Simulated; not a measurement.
# LiInTe2: results and run times by method

The system is a crystal of composition LiInTe2. A run at the HSE06 level (4 atoms, 4×4×4 k mesh) needed 23 s, on 4 threads of an Arm Neoverse V2. Every run below took under a minute.

Cell: 4 atoms, space group R-3m, edges of 7.473 Å, angles of 33°, 27.48 Å³ per atom. Single points with forces and stress, computed with an electronic-structure code. Settings: plane waves to 420 eV with PAW; no spin polarisation. Hardware for each run: 4 threads of an Arm Neoverse V2.
- PBE (6×6×6 mesh): 1.5 s; no gap, pressure 0.8 GPa, largest force 0.224 eV/Å
- HSE06 (4×4×4 mesh): 23 s; gap 0.36 eV, pressure −0.4 GPa, largest force 0.100 eV/Å

No cost ratio is given, since the runs differ in settings.

The HSE06 run was launched with `dft run input.yaml --threads 4 --pin off --max-ram 3686MiB --backend cpu --events-out ev --progress --plain --runs-dir out`.

Times are wall-clock times, each measured once on a host shared with other jobs, which makes it rough. The program was a development build of December 2026, and later builds may differ in speed. Gaps are read on the k mesh, which can miss the band edges. Results belong to these settings; their convergence is not shown here.
